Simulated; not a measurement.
MgNH2: results and run times by method

MgNH2 has 4 atoms, and is taken here as neutral and with spin multiplicity 2. A run at the CCSD(T)/def2-QZVPP level (180 basis functions) took 17 s, on 4 threads of an Arm Neoverse V1. Every run below took under a minute.

Neighbour distances: Mg–N 1.87 Å, Mg–H 1.69 Å, N–H 1.01 Å. Single points, run with an electronic-structure code. Settings: unrestricted.

Method   Basis                       Energy (hartree)  Correlation energy (hartree)  Wall time  Hardware                                            Notes
BLYP     def2-QZVPP (180 functions)  −255.97850        –                             12 s       1 thread, Arm Neoverse V1
PBE      def2-QZVPP (180 functions)  −255.78846        –                             11 s       1 thread, Arm Neoverse V1
B97M-V   def2-QZVPP (180 functions)  −255.93786        –                             38 s       1 thread, Arm Neoverse V1
r²SCAN   def2-QZVPP (180 functions)  −255.92810        –                             49 s       1 thread, Arm Neoverse V1
HF       def2-QZVPP (180 functions)  −255.20213        –                             4.1 s      1 thread, Arm Neoverse V1
B3LYP    def2-QZVPP (180 functions)  −256.01324        –                             12 s       1 thread, Arm Neoverse V1
PBE0     def2-QZVPP (180 functions)  −255.81106        –                             11 s       1 thread, Arm Neoverse V1
ωB97M-V  def2-QZVPP (180 functions)  −255.94807        –                             14 s       1 thread, Arm Neoverse V1
B2PLYP   def2-QZVPP (180 functions)  −255.83245        –                             17 s       1 thread, Arm Neoverse V1                           6 frozen orbitals
CCSD(T)  def2-TZVPP (91 functions)   −255.43603        −0.24585                      3.5 s      1 × NVIDIA H100 + 2 threads, AMD EPYC 7R13 (Zen 3)  6 frozen orbitals
CCSD(T)  def2-QZVPP (180 functions)  −255.46411        −0.26197                      17 s       4 threads, Arm Neoverse V1                          6 frozen orbitals

No ratio to PBE/def2-QZVPP is drawn for the higher levels, because of different hardware or settings or searches for a lower state. A busy host probably lengthened the run of CCSD(T)/def2-TZVPP.

The CCSD(T)/def2-QZVPP run was launched with:
    dft run in.yaml --threads 4 --pin off --events-out ev --progress --plain --max-ram 9574MiB

Each time is the wall time of a single run on a host shared with other jobs, which makes it rough. Other jobs may have used the GPU too. The times of the program are those of a development build of December 2026. Unless noted, its times include a search for a lower state from other starts. The results hold for the settings shown, and need not be converged.
